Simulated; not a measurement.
# How long does r²SCAN take for CH4BF?

CH4BF (SMILES [BH3-][CH+]F) has 7 atoms, and is taken here as neutral and with spin multiplicity 1. A run at the r²SCAN-D4/def2-SVP level (62 basis functions) took 0.78 s, on 2 threads of an Arm Neoverse V1. Every run below took under ten seconds.

Neighbour distances: C–F 1.32 Å, B–C 1.50 Å, C–H 1.09 Å, B–H 1.18 to 1.20 Å. Single points, run with an electronic-structure code. Hardware for each run: 2 threads of an Arm Neoverse V1.
- r²SCAN-D4 (def2-SVP, 62 functions; no search from other starts): 0.78 s; energy −164.89382 hartree
- HF (STO-3G, 19 functions): 0.08 s; energy −162.02573 hartree

No cost ratio is given, since the runs differ in settings.

The r²SCAN-D4/def2-SVP run was launched with `dft run input.yaml --threads 2 --pin off --max-ram 4350MiB --events-out events.jsonl --progress --plain --runs-dir runs`.

Each time is the wall time of a single run on a host shared with other jobs, which makes it rough. The times of the program are those of a development build of December 2026. Unless noted, its times include a search for a lower state from other starts. The results hold for the settings shown, and need not be converged.
